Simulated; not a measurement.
# The cost of calculations on C5H5ClSe

C5H5ClSe (SMILES CC1=CC([Se]Cl)=C1) has 12 atoms, and is taken here as neutral and with spin multiplicity 1. A run at the r²SCAN-D4/def2-SVP level (145 basis functions) finished in 3.6 s, on 4 threads of an Arm Neoverse N1. Every run below took under ten seconds.

Neighbour distances: Se–Cl 2.15 Å, C–Se 1.86 Å, C–C 1.33 to 1.56 Å, C–H 1.07 to 1.09 Å. Single points, run with an electronic-structure code. Each run used 4 threads of an Arm Neoverse N1.
- r²SCAN-D4 (def2-SVP, 145 functions; no search from other starts): 3.6 s; energy −3054.42669 hartree
- HF (STO-3G, 57 functions): 0.55 s; energy −3017.91704 hartree

No ratio is drawn from the two times, since the runs differ in settings.

The r²SCAN-D4/def2-SVP run was launched with `dft run input.yaml --threads 4 --pin off --max-ram 7830MiB --events-out events.jsonl --progress --plain --runs-dir runs`.

Times are wall-clock times, each measured once on a shared host, where other jobs can slow it. The times of the program are those of a development build of December 2026. Unless noted, its times include a search for a lower state from other starts. The results hold for the settings shown, and need not be converged.
